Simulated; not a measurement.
The cost of calculations on Ta8O19

The system is a supercell of composition Ta8O19 with a charge of −1 per cell. A run at the HSE06 level (27 atoms, 1×1×1 shifted k mesh) finished in 34 s, on one NVIDIA H100 GPU and 2 threads of an AMD EPYC 7R13 (Zen 3), building on an earlier run. Every run below took under a minute.

Cell: 27 atoms, edges of 12.505, 6.727 and 13.272 Å, angles of 68.6°, 30.1° and 81.3°, 18.07 Å³ per atom. Single points with forces, run with an electronic-structure code. Settings: a 1×1×1 shifted k mesh; spin-polarised; total moment held. Hardware for each run: one NVIDIA H100 GPU and 2 threads of an AMD EPYC 7R13 (Zen 3).

Method  Basis                         Gap (eV)  Largest force (eV/Å)  Net moment (μB)  Wall time  Notes
PBEsol  PAW (an earlier set), 550 eV  0.22      0.022                 1.00             3.7 s
r²SCAN  PAW (an earlier set), 500 eV  0.39      0.219                 1.00             6.5 s
HSE06   PAW (an earlier set), 420 eV  0.72      0.436                 1.00             34 s       started from an earlier run; also populations, field gradients and analysis of states

No ratio to PBEsol is drawn for r²SCAN or HSE06, since the runs differ in settings. At one k point in this cell, the results of HSE06 may be off.

Times are wall-clock times, each measured once on a host shared with other jobs, which makes it rough. Other jobs may have used the GPU too. The times of the program are those of a development build of December 2026. With spin, its times can include a search for a lower state. Gaps lie between the cell's highest filled and lowest empty level on the k mesh. The 1×1×1 mesh is coarse, and a denser one would cost more. The results hold for the settings shown, and need not be converged.
